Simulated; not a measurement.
Timings for C3H8BI: HF and r²SCAN

C3H8BI has 13 atoms, and is taken here as neutral and with spin multiplicity 1. A run at the r²SCAN-D4/def2-SVP level (122 basis functions) took 2.6 s, on 2 threads of an Arm Neoverse V1.

Neighbour distances include: C–I 2.29 Å, B–I 2.37 Å, C–C 1.50 Å, B–C 1.56 Å. Single points, run with an electronic-structure code. Hardware for each run: 2 threads of an Arm Neoverse V1.

Method     Basis                     Energy (hartree)  Wall time  Notes
r²SCAN-D4  def2-SVP (122 functions)  −441.58949        2.6 s      no search from other starts; core potential
HF         STO-3G (55 functions)     −6991.94503       0.48 s

No cost ratio is given, since the runs differ in settings.

The r²SCAN-D4/def2-SVP run was launched with:
    dft run input.yaml --threads 2 --pin off --max-ram 4350MiB --events-out events.jsonl --progress --plain --runs-dir runs

Each time is the wall time of a single run on a host shared with other jobs, which makes it rough. The times of the program are those of a development build of December 2026. Unless noted, its times include a search for a lower state from other starts. The results hold for the settings shown, and need not be converged.
